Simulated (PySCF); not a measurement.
Timings for C4H4LuN4: M06-L and TPSSh

C4H4LuN4 has 13 atoms, and is taken here with a charge of +3 and with spin multiplicity 1. A run at the TPSSh level (213 basis functions) took 25 s in PySCF, on 4 threads of an Arm Neoverse V2, building on an earlier run. Every run below took under a minute.

Neighbour distances: Lu–N 2.25 Å, C–N 1.16 Å, C–H 1.10 Å. Single points with forces, computed with PySCF 2.14.0. Settings: Lu def2-SVP with ECP28, N def2-SVP, C def2-SVP, H def2-SVP (213 functions); density fitting; started from an earlier run. Hardware for each run: 4 threads of an Arm Neoverse V2.

Method  Energy (hartree)  HOMO–LUMO gap (eV)  Wall time
M06-L   −1608.03939       7.08                24 s
TPSSh   −1608.60897       7.58                25 s

No cost ratio is given, because of a start from an earlier run.

The TPSSh run was launched with:
    OMP_NUM_THREADS=4 python run.py

Each time is the wall time of a single run on a host shared with other jobs, which makes it rough. The results hold for the settings shown, and need not be converged.
